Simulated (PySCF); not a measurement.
# How long does PBE0 take for C6H12B2?

C6H12B2 (SMILES C=CB(C=C)CBC) has 20 atoms, and is taken here as neutral and with spin multiplicity 1. An NMR calculation at the PBE0/6-311G** level (216 basis functions) took 25 s in PySCF, on 1 thread of an Arm Neoverse V2. Every run below took under a minute.

Neighbour distances: C–C 1.33 Å, B–C 1.55 to 1.59 Å, C–H 1.08 to 1.09 Å, B–H 1.17 Å. NMR calculations, run with PySCF 2.14.0 (with in-house routines). Settings: density fitting. Each run used 1 thread of an Arm Neoverse V2.
- B3LYP (pcSseg-1, 196 functions): 22 s; mean C shielding 71.2 ppm, mean H shielding 27.07 ppm, HOMO–LUMO gap 5.29 eV
- PBE0 (6-311G**, 216 functions): 25 s; mean C shielding 81.2 ppm, mean H shielding 27.13 ppm, HOMO–LUMO gap 5.69 eV

No ratio is drawn from the two times, since the runs differ in settings.

Each time is the wall time of a single run on a shared host, where other jobs can slow it. The results hold for the settings shown, and need not be converged.
